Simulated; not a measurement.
What PBE and CCSD(T) cost for Si2H4O3Cl

Si2H4O3Cl (SMILES O[SiH]O[SiH](O)Cl) has 10 atoms, and is taken here as neutral and with spin multiplicity 2. A run at the CCSD(T)/def2-TZVPP level (275 basis functions) finished in 9.5 s, on one NVIDIA H100 GPU and 2 threads of an AMD EPYC 7R13 (Zen 3). Every run below took under ten seconds.

Neighbour distances: Si–Cl 2.07 Å, Si–O 1.62 to 1.65 Å, Si–H 1.47 to 1.49 Å, O–H 0.96 Å. Single points, run with an electronic-structure code. Settings: unrestricted. Each run used one NVIDIA H100 GPU and 2 threads of an AMD EPYC 7R13 (Zen 3).

Method     Basis                       Energy (hartree)  Correlation energy (hartree)  Dipole (D)  Wall time  Notes
PBE-D4     def2-TZVPP (275 functions)  −1266.89030       –                             1.32        3.0 s      also forces
r²SCAN-D4  def2-TZVPP (275 functions)  −1267.42878       –                             1.39        3.6 s      also forces
B3LYP-D4   def2-TZVPP (275 functions)  −1267.68318       –                             1.42        2.3 s      also forces
PBE0-D4    def2-TZVPP (275 functions)  −1266.98308       –                             –           2.5 s
ωB97M-V    def2-TZVPP (275 functions)  −1267.48718       –                             1.48        4.3 s      also forces
B2PLYP     def2-TZVPP (275 functions)  −1267.10356       –                             –           3.2 s      18 frozen orbitals
MP2        def2-QZVPP (501 functions)  −1265.91217       −1.20912                      –           3.3 s      18 frozen orbitals
CCSD(T)    def2-TZVPP (275 functions)  −1265.85209       −1.19247                      –           9.5 s      18 frozen orbitals

No ratio to PBE-D4/def2-TZVPP is drawn for the higher levels, because of different settings or searches for a lower state.

The CCSD(T)/def2-TZVPP run was launched with:
    dft run in.yaml --threads 2 --pin off --events-out ev --progress --plain --max-ram 22528MiB --backend cuda --devices 0, --max-vram 18GiB

Each time is the wall time of a single run on a host shared with other jobs, which makes it rough. Other jobs may have used the GPU too. The times of the program are those of a development build of December 2026. Unless noted, its times include a search for a lower state from other starts. Results belong to these settings; their convergence is not shown here.
